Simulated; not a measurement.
# CH2GeNSb: results and run times by method

CH2GeNSb (SMILES [CH2]1[N]2[Sb]=[Ge]12) has 6 atoms, and is taken here as neutral and with spin multiplicity 1. A run at the r²SCAN-D4/def2-SVP level (96 basis functions) needed 4.8 s, on 1 thread of an Intel Xeon Platinum 8488C (Sapphire Rapids). Every run below took under ten seconds.

Neighbour distances include: Ge–Sb 2.55 Å, Sb–N 2.01 Å, Ge–N 2.16 Å, Ge–C 2.03 Å. Single points, run with an electronic-structure code. Each run used 1 thread of an Intel Xeon Platinum 8488C (Sapphire Rapids).
- r²SCAN-D4 (def2-SVP, 96 functions; no search from other starts; core potential): 4.8 s; energy −2410.94978 hartree
- HF (STO-3G, 57 functions): 2.0 s; energy −8395.32512 hartree

No cost ratio is given, since the runs differ in settings.

The r²SCAN-D4/def2-SVP run was launched with `dft run input.yaml --threads 1 --pin off --max-ram 2610MiB --events-out events.jsonl --progress --plain --runs-dir runs`.

Each time is the wall time of a single run on a shared host, where other jobs can slow it. The times of the program are those of a development build of December 2026. Unless noted, its times include a search for a lower state from other starts. Results belong to these settings; their convergence is not shown here.
